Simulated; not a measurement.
C5H10BFO at 3 levels of theory: results, times and hardware

C5H10BFO (SMILES COB1CCC(F)C1) has 18 atoms, and is taken here as neutral and with spin multiplicity 1. A run at the CCSD(T)/def2-SVP level (162 basis functions) needed 60 s, on 4 threads of an Arm Neoverse V2.

Neighbour distances include: C–F 1.40 Å, C–O 1.41 Å, B–O 1.35 Å, C–C 1.53 to 1.54 Å. Single points, computed with an electronic-structure code. Each run used 4 threads of an Arm Neoverse V2.

Method   Basis                       Energy (hartree)  Correlation energy (hartree)  Wall time  Notes
MP2      def2-TZVPP (388 functions)  −395.78540        −1.42817                      11 s       8 frozen orbitals
CCSD(T)  def2-SVP (162 functions)    −395.15527        −1.25045                      60 s       8 frozen orbitals

No cost ratio is given, since the runs differ in settings.

Another geometry was used too. Neighbour distances include: C–F 1.39 Å, C–O 1.41 Å, B–O 1.32 Å, C–C 1.53 Å. Single point, computed with an electronic-structure code. Settings: def2-SVP (162 functions); no search from other starts. r²SCAN-D4 took 2.1 s on 4 threads of an Arm Neoverse V2. Result: energy −396.00400 hartree.

The CCSD(T)/def2-SVP run was launched with:
    dft run input.yaml --threads 4 --pin off --max-ram 7830MiB --events-out events.jsonl --progress --plain --runs-dir runs

Each time is the wall time of a single run on a host shared with other jobs, which makes it rough. The program was a development build of December 2026, and later builds may differ in speed. Unless noted, its times include a search for a lower state from other starts. Results belong to these settings; their convergence is not shown here.
